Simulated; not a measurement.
How long does CCSD(T) take for C5H5BrO2?

C5H5BrO2 (SMILES OCc1coc(Br)c1) has 13 atoms, and is taken here as neutral and with spin multiplicity 1. A run at the CCSD(T)/def2-SVP level (155 basis functions) took 60 s, on 4 threads of an Arm Neoverse V1.

Neighbour distances include: C–Br 1.86 Å, C–O 1.35 to 1.41 Å, C–C 1.37 to 1.50 Å, O–H 0.97 Å. Single points, computed with an electronic-structure code. Each one ran with 4 threads of an Arm Neoverse V1.

Method   Basis                       Energy (hartree)  Correlation energy (hartree)  Wall time  Notes
MP2      def2-TZVPP (335 functions)  −2916.02143       −1.54572                      13 s       16 frozen orbitals
CCSD(T)  def2-SVP (155 functions)    −2915.09977       −1.33595                      60 s       16 frozen orbitals

No ratio is drawn from the two times, since the runs differ in settings.

Another geometry was used too. Neighbour distances include: C–Br 1.86 Å, C–O 1.34 to 1.41 Å, C–C 1.36 to 1.50 Å, O–H 0.96 Å. Single point, run with an electronic-structure code. Settings: def2-SVP (155 functions); no search from other starts. r²SCAN-D4 took 2.5 s on 4 threads of an Arm Neoverse V1. Result: energy −2917.33976 hartree.

The CCSD(T)/def2-SVP run was launched with:
    dft run input.yaml --threads 4 --pin off --max-ram 7830MiB --events-out events.jsonl --progress --plain --runs-dir runs

Each time is the wall time of a single run on a host shared with other jobs, which makes it rough. The program was a development build of December 2026, and later builds may differ in speed. Unless noted, its times include a search for a lower state from other starts. The results hold for the settings shown, and need not be converged.
